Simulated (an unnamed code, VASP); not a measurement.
# How long does HSE06 take for B4Sb3As?

The system is a crystal of composition B4Sb3As. A run at the HSE06 level (8 atoms, 4×4×2 k mesh) finished in 53 s in the unnamed code, on 4 threads of an Intel Xeon Platinum 8488C (Sapphire Rapids).

Cell: 8 atoms, space group P-4m2, edges of 3.632, 3.632 and 10.281 Å, angles of 90°, 16.95 Å³ per atom. Single points with forces, stress and bands on a path, run with the unnamed code. Settings: no spin polarisation. Hardware for each run: 4 threads of an Intel Xeon Platinum 8488C (Sapphire Rapids).

| Method | Basis | k mesh | Gap (eV) | Pressure (GPa) | Largest force (eV/Å) | Wall time | Notes |
| --- | --- | --- | --- | --- | --- | --- | --- |
| PBE | PAW, 420 eV | 8×8×4 | 0.66 | 1.5 | 0.034 | 9.9 s | also fields on a grid |
| r²SCAN | PAW, 500 eV | 8×8×4 | 0.76 | 0.0 | 0.003 | 10 s |  |
| HSE06 | PAW, 420 eV | 4×4×2 | 1.24 | −1.3 | 0.005 | 53 s |  |
| PBE0 | PAW, 420 eV | 4×4×2 | 1.92 | −1.4 | 0.005 | 54 s |  |

No ratio to PBE is drawn for r²SCAN, HSE06 or PBE0, since the runs differ in settings.

Starting cell: 8 atoms, space group P-4m2, edges of 3.649, 3.649 and 10.326 Å, angles of 90°, 17.19 Å³ per atom. Relaxation of cell and atoms, computed with VASP 6.6.1. Settings: plane waves to 550 eV with PAW (As, B, Sb); a 6×6×2 k mesh; no spin polarisation; r²SCAN. Result: relaxed volume 17.02 Å³/atom, gap 0.76 eV.

The HSE06 run was launched with `dft run input.yaml --threads 4 --pin off --max-ram 6451MiB --backend cpu --events-out ev --progress --plain --runs-dir out`.

Times are wall-clock times, each measured once on a shared host, where other jobs can slow it. The times of the unnamed code are those of a development build of December 2026. Gaps are read on the k mesh, which can miss the band edges. The results hold for the settings shown, and need not be converged.
